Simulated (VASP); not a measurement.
# The cost of calculations on PbO2

The system is a crystal of composition PbO2. A relaxation of cell and atoms at the r²SCAN level (3 atoms, 6×6×5 k mesh) finished in 6.7 min in VASP, with 1 MPI rank on an Intel Xeon Platinum 8375C (Ice Lake). Every run below took under ten minutes.

Starting cell: 3 atoms, space group P6/mmm, edges of 3.380, 3.380 and 3.718 Å, angles of 90°, 90° and 120°, 12.26 Å³ per atom. Relaxations of cell and atoms, run with VASP 6.6.1. Settings: plane waves to 600 eV with PAW (O, Pb_d); a 6×6×5 k mesh; no spin polarisation.
- PBE: 1.9 min with 1 MPI rank on an Intel Xeon (Emerald Rapids); relaxed volume 14.11 Å³/atom, no gap
- r²SCAN: 6.7 min with 1 MPI rank on an Intel Xeon Platinum 8375C (Ice Lake); relaxed volume 13.70 Å³/atom, no gap

No ratio is drawn from the two times, since the runs differ in hardware and settings. The cell relaxes to 13.70 Å³ per atom with r²SCAN, against 14.11 with PBE. The time of r²SCAN includes a first step with PBE, which took 11 s.

Each step of the r²SCAN run was launched with `mpirun -np 1 vasp_std > vasp.out`.

Times are wall-clock times, each measured once on a host shared with other jobs, which makes it rough. The results hold for the settings shown, and need not be converged.
